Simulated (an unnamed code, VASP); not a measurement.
# Ta4O: results and run times by method

The system is a crystal of composition Ta4O. A run at the HSE06 level (5 atoms, 6×6×4 k mesh) needed 2.1 min in the unnamed code, on one NVIDIA H100 GPU and 2 threads of an AMD EPYC 7R13 (Zen 3).

Cell: 5 atoms, space group P4/mmm, edges of 3.257, 3.257 and 7.409 Å, angles of 90°, 15.72 Å³ per atom. Single points with forces and stress, computed with the unnamed code. Settings: a 6×6×4 k mesh; no spin polarisation.

| Method | Basis | Gap (eV) | Pressure (GPa) | Largest force (eV/Å) | Wall time | Hardware | Notes |
| --- | --- | --- | --- | --- | --- | --- | --- |
| PBE | PAW, 420 eV | none | −0.7 | 0.147 | 6.7 s | 1 thread, Intel Xeon Platinum 8259CL (Cascade Lake) |  |
| r²SCAN | PAW, 500 eV | none | −4.6 | 0.355 | 24 s | 1 thread, Intel Xeon at 2.5 GHz (Skylake/Cascade Lake) |  |
| HSE06 | PAW, 420 eV | none | −5.6 | 0.589 | 2.1 min | 1 × NVIDIA H100 + 2 threads, AMD EPYC 7R13 (Zen 3) | also bands on a path and fields on a grid |
| PBE0 | PAW, 420 eV | none | −5.4 | 0.654 | 55 s | 1 × NVIDIA H100 + 2 threads, AMD EPYC 7R13 (Zen 3) |  |

No ratio to PBE is drawn for r²SCAN, HSE06 or PBE0, since the runs differ in hardware and settings.

The starting cell is the same as above. Relaxations of cell and atoms, run with VASP 6.6.1. Settings: plane waves to 600 eV with PAW (O, Ta_pv); a 12×12×6 k mesh; no spin polarisation. Each run used 1 MPI rank on an Intel Xeon (Emerald Rapids).

| Method | Relaxed volume (Å³/atom) | Gap (eV) |
| --- | --- | --- |
| PBEsol-D4 | 15.05 | none |
| r²SCAN | 15.48 | none |

The cell relaxes to 15.48 Å³ per atom with r²SCAN, against 15.05 with PBEsol-D4; r²SCAN includes a first step with PBE.

Each step of the r²SCAN (VASP) run was launched with `mpirun -np 1 vasp_std > vasp.out`.

Times are wall-clock times, each measured once on a host shared with other jobs, which makes it rough. Other jobs may have used the GPU too. The unnamed code was a development build of December 2026, and later builds may differ in speed. The results hold for the settings shown, and need not be converged.
